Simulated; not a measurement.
What PBE and HSE06 cost for In3Bi2N

The system is a crystal of composition In3Bi2N. A run at the HSE06 level (6 atoms, 4×4×4 k mesh) took 2.0 min, on 4 threads of an Arm Neoverse V2. Every run below took under five minutes.

Cell: 6 atoms, space group Imm2, edges of 7.614 Å, angles of 148.3°, 59.3° and 131.3°, 28.81 Å³ per atom. Single points with forces and stress, computed with an electronic-structure code. Settings: no spin polarisation.

Method  Basis        k mesh  Gap (eV)  Pressure (GPa)  Largest force (eV/Å)  Wall time  Hardware                    Notes
PBE     PAW, 420 eV  6×6×6   none      1.9             0.107                 10 s       4 threads, Arm Neoverse V2  also fields on a grid
r²SCAN  PAW, 500 eV  6×6×6   none      0.0             0.003                 36 s       2 threads, Arm Neoverse V1
HSE06   PAW, 420 eV  4×4×4   none      −0.3            0.155                 2.0 min    4 threads, Arm Neoverse V2

No ratio to PBE is drawn for r²SCAN or HSE06, since the runs differ in hardware or settings.

The HSE06 run was launched with:
    dft run input.yaml --threads 4 --pin off --max-ram 4608MiB --backend cpu --events-out ev --progress --plain --runs-dir out

Each time is the wall time of a single run on a host shared with other jobs, which makes it rough. The program was a development build of December 2026, and later builds may differ in speed. The 4×4×4 mesh is coarse, and a denser one would cost more. Results belong to these settings; their convergence is not shown here.
